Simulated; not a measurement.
# The cost of calculations on C4H7BF2O2

C4H7BF2O2 (SMILES FB(F)C1COCCO1) has 16 atoms, and is taken here as neutral and with spin multiplicity 1. A run at the r²SCAN-D4/def2-SVP level (161 basis functions) took 1.0 s, on 4 threads of an AMD EPYC 9R45 (Zen 5). Every run below took under ten seconds.

Neighbour distances include: C–O 1.41 to 1.43 Å, B–F 1.31 to 1.32 Å, C–C 1.53 to 1.55 Å, B–C 1.60 Å. Single points, run with an electronic-structure code. Each run used 4 threads of an AMD EPYC 9R45 (Zen 5).

| Method | Basis | Energy (hartree) | Wall time | Notes |
| --- | --- | --- | --- | --- |
| r²SCAN-D4 | def2-SVP (161 functions) | −531.05298 | 1.0 s | no search from other starts |
| HF | STO-3G (52 functions) | −521.98261 | 0.18 s |  |

No ratio is drawn from the two times, since the runs differ in settings.

The r²SCAN-D4/def2-SVP run was launched with `dft run input.yaml --threads 4 --pin off --max-ram 7830MiB --events-out events.jsonl --progress --plain --runs-dir runs`.

Times are wall-clock times, each measured once on a shared host, where other jobs can slow it. The program was a development build of December 2026, and later builds may differ in speed. Unless noted, its times include a search for a lower state from other starts. The results hold for the settings shown, and need not be converged.
